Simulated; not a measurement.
# The cost of calculations on CaBr2

The system is a crystal of composition CaBr2. A relaxation of cell and atoms at the r²SCAN+rVV10 level (6 atoms, 6×6×2 k mesh) finished in 94 s, on 2 threads of an Arm Neoverse V1. Every run below took under five minutes.

Starting cell: 6 atoms, space group P6_3mc, edges of 4.207, 4.207 and 13.011 Å, angles of 90°, 90° and 120°, 33.24 Å³ per atom. Relaxation of cell and atoms, run with an electronic-structure code. Settings: plane waves to 500 eV with PAW; a 6×6×2 k mesh; no spin polarisation. r²SCAN+rVV10 took 94 s on 2 threads of an Arm Neoverse V1. Result: relaxed volume 32.20 Å³/atom, gap 4.96 eV.

Starting cell: 6 atoms, space group P6_3mc, edges of 4.232, 4.232 and 13.339 Å, angles of 90°, 90° and 120°, 34.48 Å³ per atom. Relaxation of cell and atoms, run with an electronic-structure code. Settings: plane waves to 420 eV with PAW; a 6×6×2 k mesh; no spin polarisation. PBE took 46 s on 1 thread of an Arm Neoverse V2. Result: relaxed volume 37.89 Å³/atom, gap 4.87 eV.

The r²SCAN+rVV10 run was launched with `dft run input.yaml --threads 2 --pin off --max-ram 2211MiB --backend cpu --events-out ev --progress --plain --runs-dir out`.

Each time is the wall time of a single run on a shared host, where other jobs can slow it. The times of the program are those of a development build of December 2026. Gaps are read on the k mesh, which can miss the band edges. Results belong to these settings; their convergence is not shown here.
